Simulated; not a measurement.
C2H4BFO: results and run times by method

C2H4BFO has 9 atoms, and is taken here with a charge of +1 and with spin multiplicity 2. A run at the r²SCAN0/pcseg-2 level (206 basis functions) took 14 s, on 2 threads of an AMD EPYC 7R32.

Neighbour distances include: C–F 1.38 Å, C–O 1.36 Å, C–C 1.51 Å, B–C 1.54 Å. Single points, run with an electronic-structure code. Settings: pcseg-2 (206 functions). Each one ran with 2 threads of an AMD EPYC 7R32.

Method   Energy (hartree)  Wall time  Notes
revPBE   −278.13442        7.5 s      unrestricted
r²SCAN0  −278.02377        14 s       restricted open-shell; also forces

No ratio is drawn from the two times, since the runs differ in settings.

The r²SCAN0 run was launched with:
    dft run in.yaml --threads 2 --pin off --events-out ev --progress --plain --max-ram 4352MiB

Times are wall-clock times, each measured once on a shared host, where other jobs can slow it. The times of the program are those of a development build of December 2026. Unless noted, its times include a search for a lower state from other starts. The results hold for the settings shown, and need not be converged.
